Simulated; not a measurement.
What HF and r²SCAN cost for C5H5FO2

C5H5FO2 (SMILES C=CC(=O)OC(=C)F) has 13 atoms, and is taken here as neutral and with spin multiplicity 1. A run at the r²SCAN-D4/def2-SVP level (137 basis functions) finished in 1.5 s, on 4 threads of an Intel Xeon Platinum 8259CL (Cascade Lake). Every run below took under ten seconds.

Neighbour distances: C–F 1.34 Å, C–O 1.20 to 1.37 Å, C–C 1.32 to 1.47 Å, C–H 1.07 to 1.08 Å. Single points, computed with an electronic-structure code. Each run used 4 threads of an Intel Xeon Platinum 8259CL (Cascade Lake).

Method     Basis                     Energy (hartree)  Wall time  Notes
r²SCAN-D4  def2-SVP (137 functions)  −443.22428        1.5 s      no search from other starts
HF         STO-3G (45 functions)     −435.56582        0.28 s

No cost ratio is given, since the runs differ in settings.

The r²SCAN-D4/def2-SVP run was launched with:
    dft run input.yaml --threads 4 --pin off --max-ram 7830MiB --events-out events.jsonl --progress --plain --runs-dir runs

Each time is the wall time of a single run on a shared host, where other jobs can slow it. The program was a development build of December 2026, and later builds may differ in speed. Unless noted, its times include a search for a lower state from other starts. The results hold for the settings shown, and need not be converged.
